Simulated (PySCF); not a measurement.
How long does B3LYP take for C9H8O?

C9H8O (SMILES C#CC(O)c1ccccc1) has 18 atoms, and is taken here as neutral and with spin multiplicity 1. An NMR calculation at the B3LYP/pcSseg-1 level (210 basis functions) finished in 85 s in PySCF, on 1 thread of an Intel Xeon at 2.3 GHz. Every run below took under five minutes.

Neighbour distances: C–O 1.41 Å, C–C 1.20 to 1.52 Å, O–H 0.96 Å, C–H 1.05 to 1.10 Å. NMR calculations, run with PySCF 2.14.0 (with in-house routines). Settings: pcSseg-1 (210 functions); density fitting. Hardware for each run: 1 thread of an Intel Xeon at 2.3 GHz.

Method  Mean C shielding (ppm)  Mean H shielding (ppm)  HOMO–LUMO gap (eV)  Wall time
PBE     67.6                    25.80                   5.02                2.2 min
B3LYP   65.1                    25.99                   6.52                85 s
PBE0    70.3                    25.77                   6.94                86 s

No ratio to PBE is drawn for B3LYP or PBE0, because of possibly different loads on the hosts. A busy host probably lengthened the runs of PBE, B3LYP and PBE0.

Each time is the wall time of a single run on a shared host, where other jobs can slow it. The results hold for the settings shown, and need not be converged.
